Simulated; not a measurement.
# The cost of calculations on GeH2Br

GeH2Br has 4 atoms, and is taken here as neutral and with spin multiplicity 4, which need not be its ground state. A run at the CCSDT(Q)/cc-pVTZ level (114 basis functions) finished in 37 s, on one NVIDIA H100 GPU and 2 threads of an AMD EPYC 7R13 (Zen 3). Every run below took under a minute.

Neighbour distances: Ge–Br 2.79 Å, Ge–H 1.57 to 1.65 Å. Single points, computed with an electronic-structure code. Settings: unrestricted.

| Method | Basis | Energy (hartree) | Correlation energy (hartree) | Wall time | Hardware | Notes |
| --- | --- | --- | --- | --- | --- | --- |
| PBE | cc-pVTZ (114 functions) | −4651.60890 | – | 9.0 s | 1 × NVIDIA H100 + 2 threads, AMD EPYC 7R13 (Zen 3) |  |
| r²SCAN | cc-pVTZ (114 functions) | −4652.29004 | – | 12 s | 1 × NVIDIA H100 + 2 threads, AMD EPYC 7R13 (Zen 3) |  |
| HF | cc-pVTZ (114 functions) | −4648.92243 | – | 3.9 s | 1 thread, AMD EPYC 7R13 (Zen 3) |  |
| B3LYP | cc-pVTZ (114 functions) | −4652.38813 | – | 13 s | 1 × NVIDIA H100 + 2 threads, AMD EPYC 7R13 (Zen 3) |  |
| PBE0 | cc-pVTZ (114 functions) | −4651.75019 | – | 9.0 s | 1 × NVIDIA H100 + 2 threads, AMD EPYC 7R13 (Zen 3) |  |
| ωB97M-V | cc-pVTZ (114 functions) | −4652.03627 | – | 11 s | 1 × NVIDIA H100 + 2 threads, AMD EPYC 7R13 (Zen 3) |  |
| B2PLYP | cc-pVTZ (114 functions) | −4651.47249 | – | 9.0 s | 1 × NVIDIA H100 + 2 threads, AMD EPYC 7R13 (Zen 3) | 28 frozen orbitals |
| MP2 | cc-pVDZ (64 functions) | −4648.95312 | −0.18099 | 3.4 s | 1 thread, Arm Neoverse V2 | 28 frozen orbitals; also forces |
| RPA@PBE | cc-pVTZ (114 functions) | −4649.35475 | −0.48240 | 13 s | 1 × NVIDIA H100 + 2 threads, AMD EPYC 7R13 (Zen 3) | 28 frozen orbitals |
| CCSD(T) | cc-pVTZ (114 functions) | −4649.21381 | −0.29138 | 11 s | 1 × NVIDIA H100 + 2 threads, AMD EPYC 7R13 (Zen 3) | 28 frozen orbitals |
| CCSDT(Q) | cc-pVTZ (114 functions) | −4649.21589 | −0.29346 | 37 s | 1 × NVIDIA H100 + 2 threads, AMD EPYC 7R13 (Zen 3) | 28 frozen orbitals |

No ratio to PBE/cc-pVTZ is drawn for the higher levels, because of different hardware or settings or searches for a lower state. CCSDT(Q)/cc-pVTZ lies 2.08 millihartree below CCSD(T)/cc-pVTZ. A busy host probably lengthened several of these runs.

The CCSDT(Q)/cc-pVTZ run was launched with `dft run in.yaml --threads 2 --pin off --events-out ev --progress --plain --max-ram 24576MiB --backend cuda --devices 0, --max-vram 18GiB`.

Each time is the wall time of a single run on a host shared with other jobs, which makes it rough. Other jobs may have used the GPU too. The program was a development build of December 2026, and later builds may differ in speed. Unless noted, its times include a search for a lower state from other starts. The results hold for the settings shown, and need not be converged.
